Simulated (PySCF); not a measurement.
# C7H8ClN: results and run times by method

C7H8ClN (SMILES N#CC1CCC(=CCl)C1) has 17 atoms, and is taken here as neutral and with spin multiplicity 1. An NMR calculation at the PBE0/pcSseg-1 level (200 basis functions) needed 41 s in PySCF, on 1 thread of an AMD EPYC 7B13 (Zen 3). Every run below took under five minutes.

Neighbour distances: C–Cl 1.73 Å, C–N 1.14 Å, C–C 1.32 to 1.54 Å, C–H 1.08 to 1.10 Å. NMR calculations, run with PySCF 2.14.0 (with in-house routines). Settings: density fitting.

| Method | Basis | Mean C shielding (ppm) | Mean H shielding (ppm) | HOMO–LUMO gap (eV) | Wall time | Hardware | Notes |
| --- | --- | --- | --- | --- | --- | --- | --- |
| PW91 | def2-SVPD (251 functions) | 118.3 | 28.63 | 4.72 | 61 s | 1 thread, AMD EPYC 7B13 (Zen 3) |  |
| B97-2 | pcSseg-1 (200 functions) | 109.9 | 28.85 | 6.57 | 22 s | 1 thread, Intel Xeon 6975P-C (Granite Rapids) |  |
| PBE0 | pcSseg-1 (200 functions) | 109.4 | 28.74 | 6.86 | 41 s | 1 thread, AMD EPYC 7B13 (Zen 3) | also field gradients and fields on a grid |

No ratio to PW91/def2-SVPD is drawn for B97-2/pcSseg-1 or PBE0/pcSseg-1, since the runs differ in hardware or settings.

Times are wall-clock times, each measured once on a host shared with other jobs, which makes it rough. The results hold for the settings shown, and need not be converged.
